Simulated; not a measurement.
# What PBE0 and RPA@HSE06 cost for CH9BSi2

CH9BSi2 (SMILES BC([SiH3])[SiH3]) has 13 atoms, and is taken here as neutral and with spin multiplicity 3, which need not be its ground state. A run at the RPA@HSE06/def2-SVP level (109 basis functions) needed 10 s, on 4 threads of an Arm Neoverse V1.

Neighbour distances include: Si–C 1.88 Å, B–C 1.53 Å, Si–H 1.48 to 1.49 Å, C–H 1.10 Å. Single point, run with an electronic-structure code. Settings: def2-SVP (109 functions); unrestricted. RPA@HSE06 (12 frozen orbitals) took 10 s on 4 threads of an Arm Neoverse V1. Result: energy −645.96445 hartree, correlation energy −0.79139 hartree.

Another geometry was used too. Neighbour distances include: Si–C 1.91 Å, B–C 1.54 Å, Si–H 1.50 to 1.51 Å, C–H 1.11 Å. Single point, run with an electronic-structure code. Settings: def2-TZVPD (241 functions); unrestricted. PBE0 took 83 s on 2 threads of an Intel Xeon at 2.5 GHz (Skylake/Cascade Lake). Result: energy −646.85343 hartree.

The RPA@HSE06/def2-SVP run was launched with `dft run in.yaml --threads 4 --pin off --events-out ev --progress --plain --max-ram 10444MiB`.

Times are wall-clock times, each measured once on a shared host, where other jobs can slow it. The times of the program are those of a development build of December 2026. Unless noted, its times include a search for a lower state from other starts. The results hold for the settings shown, and need not be converged.
